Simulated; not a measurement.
C2H8F2Si2 at 3 levels of theory: results, times and hardware

C2H8F2Si2 (SMILES F[SiH](F)CC[SiH3]) has 14 atoms, and is taken here as neutral and with spin multiplicity 1. A run at the CCSD(T)/def2-SVP level (132 basis functions) needed 17 s, on 4 threads of an Arm Neoverse V1.

Neighbour distances include: Si–F 1.62 Å, Si–C 1.86 to 1.89 Å, C–C 1.54 Å, Si–H 1.48 to 1.49 Å. Single points, computed with an electronic-structure code. Each run used 4 threads of an Arm Neoverse V1.

Method   Basis                       Energy (hartree)  Correlation energy (hartree)  Wall time  Notes
MP2      def2-TZVPP (320 functions)  −858.52432        −1.09677                      6.6 s      14 frozen orbitals
CCSD(T)  def2-SVP (132 functions)    −857.80371        −0.93569                      17 s       14 frozen orbitals

No ratio is drawn from the two times, since the runs differ in settings.

Another geometry was used too. Neighbour distances include: Si–F 1.60 Å, Si–C 1.89 to 1.91 Å, C–C 1.53 Å, Si–H 1.44 to 1.47 Å. Single point, computed with an electronic-structure code. Settings: def2-SVP (132 functions); no search from other starts. r²SCAN-D4 took 1.8 s on 4 threads of an Arm Neoverse V1. Result: energy −859.23239 hartree.

The CCSD(T)/def2-SVP run was launched with:
    dft run input.yaml --threads 4 --pin off --max-ram 7830MiB --events-out events.jsonl --progress --plain --runs-dir runs

Times are wall-clock times, each measured once on a shared host, where other jobs can slow it. The times of the program are those of a development build of December 2026. Unless noted, its times include a search for a lower state from other starts. Results belong to these settings; their convergence is not shown here.
